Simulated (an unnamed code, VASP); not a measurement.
# LiHF2 at 7 levels of theory: results, times and hardware

The system is a crystal of composition LiHF2. A run at the G₀W₀@PBE level (4 atoms, 6×6×4 k mesh) finished in 6.9 min in the unnamed code, on 2 threads of an Intel Xeon 6975P-C (Granite Rapids).

Cell: 4 atoms, space group R-3m, edges of 2.935, 2.935 and 5.524 Å, angles of 122.1°, 122.1° and 60°, 8.14 Å³ per atom. Single points, computed with the unnamed code. Settings: no spin polarisation. Hardware for each run: 2 threads of an Intel Xeon 6975P-C (Granite Rapids).

| Method | Basis | k mesh | Gap (eV) | Pressure (GPa) | Largest force (eV/Å) | Wall time | Notes |
| --- | --- | --- | --- | --- | --- | --- | --- |
| PBE | PAW, 420 eV | 10×10×6 | 8.46 | 4.8 | 0.112 | 2.0 s | also forces, stress, bands on a path and fields on a grid |
| r²SCAN | PAW, 500 eV | 10×10×6 | 9.23 | 0.8 | 0.026 | 3.0 s | also forces, stress and bands on a path |
| HF | PAW, 420 eV | 8×8×4 | 20.42 | −0.7 | 0.819 | 47 s | also forces, stress and bands on a path |
| HSE06 | PAW, 420 eV | 8×8×4 | 10.76 | 1.5 | 0.226 | 39 s | also forces, stress and bands on a path |
| PBE0 | PAW, 420 eV | 8×8×4 | 11.54 | 1.5 | 0.216 | 37 s | also forces, stress, bands on a path and fields on a grid |
| G₀W₀@PBE | PAW, 420 eV | 6×6×4 | 12.95 | – | – | 6.9 min | 241 empty bands; screening to 220 eV; contour deformation |

With matching settings and hardware, HSE06 took about 0.81 times as long as HF. A ratio under one can come from fewer iterations or a quieter host. No ratio to HF is drawn for PBE0 or G₀W₀@PBE, since the runs differ in settings. The 12.95 eV of G₀W₀@PBE is a quasiparticle gap; its starting point has 8.46 eV.

Starting cell: 4 atoms, edges of 2.991, 2.991 and 5.571 Å, angles of 122.4°, 122.4° and 60°, 8.48 Å³ per atom. Relaxation of cell and atoms, computed with VASP 6.6.1. Settings: plane waves to 600 eV with PAW (F, H, Li_sv); a 10×10×6 k mesh; no spin polarisation; r²SCAN+rVV10 with 1 MPI rank on an Intel Xeon 6975P-C (Granite Rapids). Result: relaxed volume 7.98 Å³/atom, gap 9.26 eV.

The G₀W₀@PBE run was launched with `dft run input.yaml --threads 2 --pin off --max-ram 2211MiB --backend cpu --events-out ev --progress --plain --runs-dir out`.

Times are wall-clock times, each measured once on a host shared with other jobs, which makes it rough. The unnamed code was a development build of December 2026, and later builds may differ in speed. Gaps are read on the k mesh, which can miss the band edges. The results hold for the settings shown, and need not be converged.
